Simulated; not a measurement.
# How long does PBE0 take for Cu4Br4?

Cu4Br4 has 8 atoms, and is taken here with a charge of +1 and with spin multiplicity 2. A run at the PBE0-D4/def2-SVP level (252 basis functions) took 80 s, on 4 threads of an Arm Neoverse V1, building on an earlier run. Every run below took under five minutes.

Neighbour distances: Cu–Br 2.30 to 2.31 Å, Cu–Cu 2.56 Å. Single points, run with an electronic-structure code. Settings: def2-SVP (252 functions); unrestricted; no search from other starts; started from an earlier run. Each run used 4 threads of an Arm Neoverse V1.
- PBE-D4 (also forces): 20 s; energy −16854.11563 hartree
- r²SCAN-D4: 40 s; energy −16856.57462 hartree
- PBE0-D4: 80 s; energy −16854.45434 hartree

No ratio to PBE-D4 is drawn for r²SCAN-D4 or PBE0-D4, since the runs differ in settings.

The PBE0-D4 run was launched with `dft run in.yaml --threads 4 --pin off --events-out ev --progress --plain --max-ram 6963MiB`.

Each time is the wall time of a single run on a host shared with other jobs, which makes it rough. The times of the program are those of a development build of December 2026. Results belong to these settings; their convergence is not shown here.
